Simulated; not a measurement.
# WOCl: results and run times by method

WOCl has 3 atoms, and is taken here with a charge of +1 and with spin multiplicity 3, which need not be its ground state. A run at the CCSDT(Q)/def2-SVP level (64 basis functions) took 15 s, on one NVIDIA H100 GPU and 2 threads of an AMD EPYC 7R13 (Zen 3).

Neighbour distances: W–Cl 2.27 Å, W–O 1.68 Å. Single points, run with an electronic-structure code. Settings: def2-SVP (64 functions); unrestricted; core potential.

| Method | Energy (hartree) | Correlation energy (hartree) | Wall time | Hardware | Notes |
| --- | --- | --- | --- | --- | --- |
| PBE | −601.80362 | – | 5.5 s | 1 thread, AMD EPYC 7R13 (Zen 3) |  |
| r²SCAN | −601.99054 | – | 13 s | 1 thread, AMD EPYC 7R13 (Zen 3) |  |
| HF | −600.27858 | – | 6.5 s | 1 thread, AMD EPYC 7R13 (Zen 3) |  |
| B3LYP | −602.04705 | – | 3.6 s | 1 thread, AMD EPYC 7R13 (Zen 3) |  |
| PBE0 | −601.76900 | – | 3.6 s | 1 thread, AMD EPYC 7R13 (Zen 3) |  |
| ωB97M-V | −601.87368 | – | 17 s | 1 thread, AMD EPYC 7R13 (Zen 3) |  |
| B2PLYP | −601.61444 | – | 6.5 s | 1 thread, AMD EPYC 7R13 (Zen 3) | 10 frozen orbitals |
| RPA@PBE | −600.93714 | −0.71899 | 8.0 s | 1 thread, AMD EPYC 7R13 (Zen 3) | 10 frozen orbitals |
| CCSD(T) | −600.76453 | −0.48595 | 26 s | 1 thread, AMD EPYC 7R13 (Zen 3) | 10 frozen orbitals |
| CCSDT(Q) | −600.77054 | −0.49196 | 15 s | 1 × NVIDIA H100 + 2 threads, AMD EPYC 7R13 (Zen 3) | 10 frozen orbitals |

No ratio to PBE is drawn for the higher levels, because of different hardware or searches for a lower state. ⟨S²⟩ of the unrestricted determinant reaches 2.31, against 2.00 for a pure spin state. CCSDT(Q) lies 6.01 millihartree below CCSD(T). The T1 diagnostic reaches 0.056, so coupled cluster is less dependable here than usual.

The CCSDT(Q) run was launched with `dft run in.yaml --threads 2 --pin off --events-out ev --progress --plain --max-ram 24576MiB --backend cuda --devices 0, --max-vram 18GiB`.

Times are wall-clock times, each measured once on a host shared with other jobs, which makes it rough. Other jobs may have used the GPU too. The times of the program are those of a development build of December 2026. Unless noted, its times include a search for a lower state from other starts. The results hold for the settings shown, and need not be converged.
